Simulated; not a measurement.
# CHCl2Mg: results and run times by method

CHCl2Mg has 5 atoms, and is taken here with a charge of +1 and with spin multiplicity 1. A run at the CCSD(T)/def2-TZVPP level (161 basis functions) took 39 s, on 2 threads of an Arm Neoverse V1. Every run below took under a minute.

Neighbour distances: Mg–Cl 2.13 Å, C–Cl 1.62 Å, Mg–C 2.21 Å, C–H 1.10 Å. Single points, computed with an electronic-structure code. Settings: def2-TZVPP (161 functions). Each run used 2 threads of an Arm Neoverse V1.
- PBE-D4: 3.6 s; energy −1158.39934 hartree
- r²SCAN-D4: 5.5 s; energy −1158.83540 hartree
- B3LYP-D4: 2.2 s; energy −1159.00255 hartree
- PBE0-D4: 2.4 s; energy −1158.49114 hartree, HOMO–LUMO gap 2.48 eV
- ωB97M-V: 8.0 s; energy −1158.87762 hartree
- CCSD(T) (12 frozen orbitals): 39 s; energy −1157.62813 hartree, correlation energy −0.77515 hartree

With matching settings and hardware, r²SCAN-D4 took about 1.5 times as long as PBE-D4, ωB97M-V about 2.2 times and CCSD(T) about 11 times.

The CCSD(T) run was launched with `dft run in.yaml --threads 2 --pin off --events-out ev --progress --plain --max-ram 4352MiB`.

Times are wall-clock times, each measured once on a shared host, where other jobs can slow it. The program was a development build of December 2026, and later builds may differ in speed. Unless noted, its times include a search for a lower state from other starts. Results belong to these settings; their convergence is not shown here.
